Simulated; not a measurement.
# Timings for C5H5F3N2: r²SCAN, CCSD(T) and more

C5H5F3N2 (SMILES Cc1[nH]ncc1C(F)(F)F) has 15 atoms, and is taken here as neutral and with spin multiplicity 1. A run at the CCSD(T)/def2-SVP level (165 basis functions) took 4.7 min, on 2 threads of an Intel Xeon at 2.5 GHz (Skylake/Cascade Lake). Every run below took under five minutes.

Neighbour distances include: C–F 1.34 to 1.35 Å, N–N 1.34 Å, C–N 1.33 to 1.36 Å, C–C 1.39 to 1.49 Å. Single points, run with an electronic-structure code. Each run used 2 threads of an Intel Xeon at 2.5 GHz (Skylake/Cascade Lake).
- MP2 (def2-TZVPP, 380 functions; 10 frozen orbitals): 64 s; energy −601.64684 hartree, correlation energy −1.94546 hartree
- CCSD(T) (def2-SVP, 165 functions; 10 frozen orbitals): 4.7 min; energy −600.61797 hartree, correlation energy −1.62676 hartree

No cost ratio is given, since the runs differ in settings.

Another geometry was used too. Neighbour distances include: C–F 1.34 to 1.35 Å, N–N 1.33 Å, C–N 1.31 to 1.35 Å, C–C 1.39 to 1.48 Å. Single point, run with an electronic-structure code. Settings: def2-SVP (165 functions); no search from other starts. r²SCAN-D4 took 7.8 s on 2 threads of an Intel Xeon at 2.5 GHz (Skylake/Cascade Lake). Result: energy −601.83347 hartree, HOMO–LUMO gap 5.76 eV.

The CCSD(T)/def2-SVP run was launched with `dft run input.yaml --threads 2 --pin off --max-ram 5220MiB --events-out events.jsonl --progress --plain --runs-dir runs`.

Times are wall-clock times, each measured once on a shared host, where other jobs can slow it. The times of the program are those of a development build of December 2026. Unless noted, its times include a search for a lower state from other starts. Results belong to these settings; their convergence is not shown here.
